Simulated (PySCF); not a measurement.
# How long does PBE0 take for C7H11Cl?

C7H11Cl (SMILES ClCCC1CC=CC1) has 19 atoms, and is taken here as neutral and with spin multiplicity 1. A TDDFT calculation at the PBE0/def2-SVPD level (255 basis functions) finished in 46 s in PySCF, on 1 thread of an AMD EPYC 7B13 (Zen 3). Every run below took under a minute.

Neighbour distances: C–Cl 1.79 Å, C–C 1.32 to 1.54 Å, C–H 1.08 to 1.09 Å. TDDFT calculations with polarisability, run with PySCF 2.14.0 (with in-house routines). Settings: def2-SVPD (255 functions); density fitting. Hardware for each run: 1 thread of an AMD EPYC 7B13 (Zen 3).
- PBE0 (6 singlets and 2 triplets): 46 s; lowest singlet excitation 6.61 eV, HOMO–LUMO gap 7.45 eV
- ωB97X (3 singlets and 5 triplets; Tamm–Dancoff): 55 s; lowest singlet excitation 7.28 eV, HOMO–LUMO gap 11.87 eV

No cost ratio is given, since the runs differ in settings.

Times are wall-clock times, each measured once on a shared host, where other jobs can slow it. The results hold for the settings shown, and need not be converged.
